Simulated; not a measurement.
# CH9AlSi2: results and run times by method

CH9AlSi2 (SMILES C[SiH2][AlH][SiH3]) has 13 atoms, and is taken here as neutral and with spin multiplicity 1. A run at the CCSD(T)/def2-TZVPP level (283 basis functions) needed 52 s, on 4 threads of an Intel Xeon Platinum 8375C (Ice Lake).

Neighbour distances include: Al–Si 2.46 Å, Si–C 1.88 Å, Si–H 1.49 to 1.50 Å, Al–H 1.60 Å. Single points, computed with an electronic-structure code. Hardware for each run: 4 threads of an Intel Xeon Platinum 8375C (Ice Lake).

| Method | Basis | Energy (hartree) | Correlation energy (hartree) | HOMO–LUMO gap (eV) | Dipole (D) | Wall time | Notes |
| --- | --- | --- | --- | --- | --- | --- | --- |
| BLYP-D4 | def2-TZVPP (283 functions) | −864.93298 | – | 3.02 | – | 1.6 s |  |
| revPBE-D4 | def2-TZVPP (283 functions) | −864.79719 | – | 3.08 | – | 1.6 s |  |
| B97M-V | def2-TZVPP (283 functions) | −864.75588 | – | 3.32 | – | 6.0 s |  |
| r²SCAN-D4 | def2-TZVPP (283 functions) | −864.84745 | – | 3.43 | 1.25 | 3.0 s | also forces |
| HSE06-D4 | def2-TZVPP (283 functions) | −864.52736 | – | 4.01 | – | 2.6 s |  |
| PBE0-D4 | def2-TZVPP (283 functions) | −864.55071 | – | 4.77 | – | 2.4 s |  |
| r²SCANh-D4 | def2-TZVPP (283 functions) | −864.84197 | – | 4.06 | – | 3.2 s |  |
| PBE-QIDH | def2-TZVPP (283 functions) | −864.27565 | – | – | – | 4.1 s | 16 frozen orbitals |
| MP2 | def2-QZVPP (537 functions) | −863.49546 | −0.54797 | – | – | 17 s | 16 frozen orbitals |
| RPA@PBE | def2-TZVPP (283 functions) | −863.86817 | −1.00532 | – | – | 3.4 s | 16 frozen orbitals |
| CCSD(T) | def2-TZVPP (283 functions) | −863.52896 | −0.60814 | – | – | 52 s | 16 frozen orbitals |

At the same numerical settings on the same kind of machine, PBE-QIDH/def2-TZVPP took about 2.6 times as long as BLYP-D4/def2-TZVPP, RPA@PBE/def2-TZVPP about 2.2 times and CCSD(T)/def2-TZVPP about 33 times. No ratio to BLYP-D4/def2-TZVPP is drawn for r²SCAN-D4/def2-TZVPP or MP2/def2-QZVPP, since the runs differ in settings.

The CCSD(T)/def2-TZVPP run was launched with `dft run in.yaml --threads 4 --pin off --events-out ev --progress --plain --max-ram 10444MiB`.

Times are wall-clock times, each measured once on a host shared with other jobs, which makes it rough. The program was a development build of December 2026, and later builds may differ in speed. Unless noted, its times include a search for a lower state from other starts. The results hold for the settings shown, and need not be converged.
